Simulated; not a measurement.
# CH7InO2SSi at 11 levels of theory: results, times and hardware

CH7InO2SSi (SMILES C[O][In]([SH])[O][SiH3]) has 13 atoms, and is taken here as neutral and with spin multiplicity 1. A run at the CCSD(T)/def2-TZVPP level (325 basis functions) took 14 s, on one NVIDIA H100 GPU and 2 threads of an AMD EPYC 7R13 (Zen 3). Every run below took under a minute.

Neighbour distances include: In–S 2.35 Å, In–O 1.97 to 1.98 Å, Si–O 1.63 Å, C–O 1.41 Å. Single points, computed with an electronic-structure code. Settings: core potential. Each one ran with one NVIDIA H100 GPU and 2 threads of an AMD EPYC 7R13 (Zen 3).

| Method | Basis | Energy (hartree) | Correlation energy (hartree) | HOMO–LUMO gap (eV) | Dipole (D) | Wall time | Notes |
| --- | --- | --- | --- | --- | --- | --- | --- |
| LDA | def2-TZVPP (325 functions) | −1066.45048 | – | 3.30 | – | 11 s |  |
| BLYP-D4 | def2-TZVPP (325 functions) | −1070.70288 | – | 3.41 | – | 13 s |  |
| B97M-V | def2-TZVPP (325 functions) | −1070.56188 | – | 3.97 | – | 14 s |  |
| r²SCAN-D4 | def2-TZVPP (325 functions) | −1070.70167 | – | 3.98 | 0.23 | 12 s | also forces |
| HSE06-D4 | def2-TZVPP (325 functions) | −1070.28639 | – | 5.05 | – | 8.5 s |  |
| PBE0-D4 | def2-TZVPP (325 functions) | −1070.31153 | – | 5.82 | – | 12 s |  |
| ωB97X-V | def2-TZVPP (325 functions) | −1070.59181 | – | 10.29 | – | 12 s |  |
| PBE-QIDH | def2-TZVPP (325 functions) | −1069.90714 | – | – | – | 13 s | 17 frozen orbitals |
| MP2 | def2-QZVPP (603 functions) | −1069.08022 | −1.49992 | – | – | 14 s | 17 frozen orbitals |
| RPA@PBE | def2-TZVPP (325 functions) | −1069.41974 | −1.96967 | – | – | 9.5 s | 17 frozen orbitals |
| CCSD(T) | def2-TZVPP (325 functions) | −1068.87349 | −1.32524 | – | – | 14 s | 17 frozen orbitals |

No ratio to LDA/def2-TZVPP is drawn for the higher levels, because of different settings or a GPU on a shared host. A busy host probably lengthened several of these runs.

The CCSD(T)/def2-TZVPP run was launched with `dft run in.yaml --threads 2 --pin off --events-out ev --progress --plain --max-ram 32768MiB --backend cuda --devices 0, --max-vram 18GiB`.

Each time is the wall time of a single run on a shared host, where other jobs can slow it. Other jobs may have used the GPU too. The program was a development build of December 2026, and later builds may differ in speed. Unless noted, its times include a search for a lower state from other starts. The results hold for the settings shown, and need not be converged.
